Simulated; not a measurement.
Mg9Au7O9: results and run times by method

The system is an interface cell of composition Mg9Au7O9. A run at the HSE06 level (25 atoms, 6×6×1 k mesh) needed 1.7 min, on 8 threads of an Intel Xeon Platinum 8259CL (Cascade Lake), building on an earlier run.

Cell: 25 atoms, edges of 2.978, 2.978 and 34.498 Å, angles of 90°. Single points, run with an electronic-structure code. Settings: plane waves to 420 eV with PAW; no spin polarisation. Each one ran with 8 threads of an Intel Xeon Platinum 8259CL (Cascade Lake).

Method  k mesh   Gap (eV)  Wall time  Notes
PBE     12×12×1  none      15 s
HSE06   6×6×1    none      1.7 min    started from an earlier run; also fields on a grid

No ratio is drawn from the two times, since the runs differ in settings.

The HSE06 run was launched with:
    dft run input.yaml --threads 8 --pin off --max-ram 23552MiB --backend cpu --events-out ev --progress --plain --runs-dir out

Each time is the wall time of a single run on a shared host, where other jobs can slow it. The times of the program are those of a development build of December 2026. The results hold for the settings shown, and need not be converged.
